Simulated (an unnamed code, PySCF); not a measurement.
# How long does CCSD(T) take for C3H8F2Si2?

C3H8F2Si2 (SMILES F[SiH2]CC=C(F)[SiH3]) has 15 atoms, and is taken here as neutral and with spin multiplicity 1. A run at the CCSD(T)/def2-SVP level (146 basis functions) needed 44 s in the unnamed code, on 2 threads of an Intel Xeon at 2.7 GHz.

Neighbour distances include: Si–F 1.63 Å, Si–C 1.88 Å, C–F 1.36 Å, C–C 1.34 to 1.50 Å. Single points, run with the unnamed code. Each one ran with 2 threads of an Intel Xeon at 2.7 GHz.

| Method | Basis | Energy (hartree) | Correlation energy (hartree) | Wall time | Notes |
| --- | --- | --- | --- | --- | --- |
| MP2 | def2-TZVPP (351 functions) | −896.43547 | −1.23378 | 18 s | 15 frozen orbitals |
| CCSD(T) | def2-SVP (146 functions) | −895.67178 | −1.06465 | 44 s | 15 frozen orbitals |

No ratio is drawn from the two times, since the runs differ in settings.

Another geometry was used too. Neighbour distances include: Si–F 1.61 Å, Si–C 1.89 to 1.91 Å, C–F 1.37 Å, C–C 1.33 to 1.49 Å. NMR calculation with field gradients, computed with PySCF 2.14.0 (with in-house routines). Settings: pcSseg-1 (173 functions); density fitting; PBE0. Result: mean C shielding 81.2 ppm, mean H shielding 27.59 ppm, HOMO–LUMO gap 6.86 eV.

Neighbour distances include: Si–F 1.61 Å, Si–C 1.89 to 1.91 Å, C–F 1.37 Å, C–C 1.33 to 1.49 Å. Single point, computed with the unnamed code. Settings: def2-SVP (146 functions); no search from other starts. r²SCAN-D4 took 2.9 s on 2 threads of an Intel Xeon at 2.7 GHz. Result: energy −897.19224 hartree.

The CCSD(T)/def2-SVP run was launched with `dft run input.yaml --threads 2 --pin off --max-ram 5220MiB --events-out events.jsonl --progress --plain --runs-dir runs`.

Each time is the wall time of a single run on a host shared with other jobs, which makes it rough. The unnamed code was a development build of December 2026, and later builds may differ in speed. Unless noted, its times include a search for a lower state from other starts. The results hold for the settings shown, and need not be converged.
